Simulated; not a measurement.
Sn2H4S2 at 4 levels of theory: results, times and hardware

Sn2H4S2 has 8 atoms, and is taken here with a charge of +1 and with spin multiplicity 2. A run at the CCSD(T)/def2-SVP level (108 basis functions) needed 51 s, on 4 threads of an Arm Neoverse V1, building on an earlier run. Every run below took under a minute.

Neighbour distances: Sn–Sn 3.29 Å, Sn–S 2.46 Å, Sn–H 1.73 Å. Single points, run with an electronic-structure code. Settings: unrestricted; no search from other starts; core potential; started from an earlier run. Each run used 4 threads of an Arm Neoverse V1.

Method     Basis                      Energy (hartree)  Correlation energy (hartree)  Wall time  Notes
PBE-D4     def2-TZVP (198 functions)  −1226.83593       –                             6.0 s
r²SCAN-D4  def2-TZVP (198 functions)  −1227.28252       –                             16 s
PBE0-D4    def2-TZVP (198 functions)  −1226.90597       –                             25 s
CCSD(T)    def2-SVP (108 functions)   −1224.12039       −0.51964                      51 s       18 frozen orbitals

No ratio to PBE-D4/def2-TZVP is drawn for r²SCAN-D4/def2-TZVP, PBE0-D4/def2-TZVP or CCSD(T)/def2-SVP, because of different settings or a start from an earlier run.

The CCSD(T)/def2-SVP run was launched with:
    dft run in.yaml --threads 4 --pin off --events-out ev --progress --plain --max-ram 3916MiB

Times are wall-clock times, each measured once on a shared host, where other jobs can slow it. The program was a development build of December 2026, and later builds may differ in speed. The results hold for the settings shown, and need not be converged.
